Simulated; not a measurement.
# Al5B10: results and run times by method

The system is a slab of composition Al5B10. A relaxation of the atoms at the r²SCAN level (15 atoms, 12×8×1 k mesh) needed 4.7 min, on 4 threads of an Intel Xeon at 2.5 GHz (Skylake/Cascade Lake). Every run below took under five minutes.

Starting cell: 15 atoms, edges of 3.258, 5.193 and 19.996 Å, angles of 90°. Relaxation of the atoms, computed with an electronic-structure code. Further output: fields on a grid. Settings: plane waves to 500 eV with PAW (an earlier set); a 12×8×1 k mesh; no spin polarisation. r²SCAN took 4.7 min on 4 threads of an Intel Xeon at 2.5 GHz (Skylake/Cascade Lake). Result: no gap.

Another structure of this composition, at the start: 15 atoms, edges of 3.275, 5.221 and 20.028 Å, angles of 90°. Relaxation of the atoms, computed with an electronic-structure code. Further output: fields on a grid. Settings: plane waves to 420 eV with PAW (an earlier set); a 12×8×1 k mesh; no spin polarisation. PBE took 2.6 min on 4 threads of an Intel Xeon at 2.5 GHz (Skylake/Cascade Lake). Result: no gap.

The r²SCAN run was launched with `dft run input.yaml --threads 4 --pin off --max-ram 12288MiB --backend cpu --events-out ev --progress --plain --runs-dir out`.

Each time is the wall time of a single run on a shared host, where other jobs can slow it. The times of the program are those of a development build of December 2026. The results hold for the settings shown, and need not be converged.
